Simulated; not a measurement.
# Al36N36O at 2 levels of theory: results, times and hardware

The system is a supercell of composition Al36N36O with a charge of −2 per cell. A run at the HSE06 level (73 atoms, 1×1×1 shifted k mesh) finished in 87 s, on 8 threads of an Arm Neoverse V1. Every run below took under five minutes.

Cell: 73 atoms, edges of 9.389, 9.389 and 10.035 Å, angles of 90°, 90° and 120°, 10.49 Å³ per atom. Single points with forces, run with an electronic-structure code. Settings: a 1×1×1 shifted k mesh; no spin polarisation. Each one ran with 8 threads of an Arm Neoverse V1.

| Method | Basis | Gap (eV) | Largest force (eV/Å) | Wall time |
| --- | --- | --- | --- | --- |
| r²SCAN | PAW (an earlier set), 500 eV | 3.58 | 0.265 | 9.1 s |
| HSE06 | PAW (an earlier set), 420 eV | 4.43 | 0.291 | 87 s |

No cost ratio is given, since the runs differ in settings.

The HSE06 run was launched with `dft run input.yaml --threads 8 --pin off --max-ram 19783MiB --backend cpu --events-out ev --progress --plain --runs-dir out`.

Times are wall-clock times, each measured once on a shared host, where other jobs can slow it. The times of the program are those of a development build of December 2026. Gaps lie between the cell's highest filled and lowest empty level on the k mesh. The 1×1×1 mesh is coarse, and a denser one would cost more. The results hold for the settings shown, and need not be converged.
